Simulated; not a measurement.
# What PBEsol and HSE06 cost for Rb10Br10

The system is a slab of composition Rb10Br10. A run at the HSE06 level (20 atoms, 4×4×1 k mesh) needed 38 s, on one NVIDIA GB300 GPU and 8 threads of an Arm Neoverse V2.

Cell: 20 atoms, edges of 4.844, 4.844 and 43.825 Å, angles of 90°. Single point with forces, populations and analysis of states, run with an electronic-structure code. Settings: plane waves to 420 eV with PAW; a 4×4×1 k mesh; no spin polarisation. HSE06 took 38 s on one NVIDIA GB300 GPU and 8 threads of an Arm Neoverse V2. Result: gap 5.44 eV, largest force 0.066 eV/Å.

Starting cell: 20 atoms, edges of 4.844, 4.844 and 43.825 Å, angles of 90°. Its atoms' positions may differ from those above. Relaxation of the atoms, computed with an electronic-structure code. Further output: populations. Settings: plane waves to 420 eV with PAW; a 6×6×1 k mesh; no spin polarisation. PBEsol took 9.5 s on one NVIDIA GB300 GPU and 8 threads of an Arm Neoverse V2. Result: gap 4.19 eV.

The HSE06 run was launched with `dft run in.yaml --threads 8 --pin off --max-ram 118750MiB --runs-dir r --events-out ev --progress --plain --backend cuda --devices 0,`.

Times are wall-clock times, each measured once on a host shared with other jobs, which makes it rough. Other jobs may have used the GPU too. The times of the program are those of a development build of December 2026. Gaps lie between the cell's highest filled and lowest empty level on the k mesh. The results hold for the settings shown, and need not be converged.
